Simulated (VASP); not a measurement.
# The cost of calculations on EuCl2

The system is a slab of composition EuCl2. A run at the r²SCAN level (3 atoms, 9×9×1 k mesh) needed 98 min in VASP, with 1 MPI rank on an AMD EPYC (Zen 5).

Cell: 3 atoms, edges of 4.131, 4.131 and 32.000 Å, angles of 90°, 90° and 120°. Single points with forces, stress and populations, computed with VASP 6.6.1. Settings: a 9×9×1 k mesh; spin-polarised. Each run used 1 MPI rank on an AMD EPYC (Zen 5).
- PBE-D3(BJ)+U (plane waves to 520 eV with PAW (Cl, Eu); U = 6 eV on Eu; also fields on a grid): 13 min; gap 2.79 eV, largest force 0.020 eV/Å, net moment 7.00 μB
- r²SCAN (plane waves to 800 eV with PAW (Cl, Eu)): 98 min; gap 1.02 eV, largest force 0.098 eV/Å, net moment 7.00 μB

No ratio is drawn from the two times, since the runs differ in settings. The time of r²SCAN includes a first step with PBE, which took 24 min.

Each step of the r²SCAN run was launched with `mpirun -np 1 vasp_std > vasp.out`.

Times are wall-clock times, each measured once on a host shared with other jobs, which makes it rough. Gaps lie between the cell's highest filled and lowest empty level on the k mesh. The results hold for the settings shown, and need not be converged.
